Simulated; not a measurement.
# What r²SCAN and CCSD(T) cost for C2H8F3NSi2

C2H8F3NSi2 (SMILES N[SiH]([SiH3])CC(F)(F)F) has 16 atoms, and is taken here as neutral and with spin multiplicity 1. A run at the CCSD(T)/def2-SVP level (160 basis functions) took 63 s, on 4 threads of an Arm Neoverse V1. Every run below took under five minutes.

Neighbour distances include: Si–Si 2.37 Å, Si–N 1.75 Å, Si–C 1.91 Å, C–F 1.35 to 1.37 Å. Single points, computed with an electronic-structure code. Hardware for each run: 4 threads of an Arm Neoverse V1.
- MP2 (def2-TZVPP, 382 functions; 16 frozen orbitals): 14 s; energy −1012.82120 hartree, correlation energy −1.54069 hartree
- CCSD(T) (def2-SVP, 160 functions; 16 frozen orbitals): 63 s; energy −1011.83737 hartree, correlation energy −1.29360 hartree

No cost ratio is given, since the runs differ in settings.

Another geometry was used too. Neighbour distances include: Si–Si 2.31 Å, Si–N 1.73 Å, Si–C 1.92 Å, C–F 1.35 Å. Single point, run with an electronic-structure code. Settings: def2-SVP (160 functions); no search from other starts. r²SCAN-D4 took 2.5 s on 4 threads of an Arm Neoverse V1. Result: energy −1013.56697 hartree.

The CCSD(T)/def2-SVP run was launched with `dft run input.yaml --threads 4 --pin off --max-ram 7830MiB --events-out events.jsonl --progress --plain --runs-dir runs`.

Each time is the wall time of a single run on a shared host, where other jobs can slow it. The times of the program are those of a development build of December 2026. Unless noted, its times include a search for a lower state from other starts. Results belong to these settings; their convergence is not shown here.
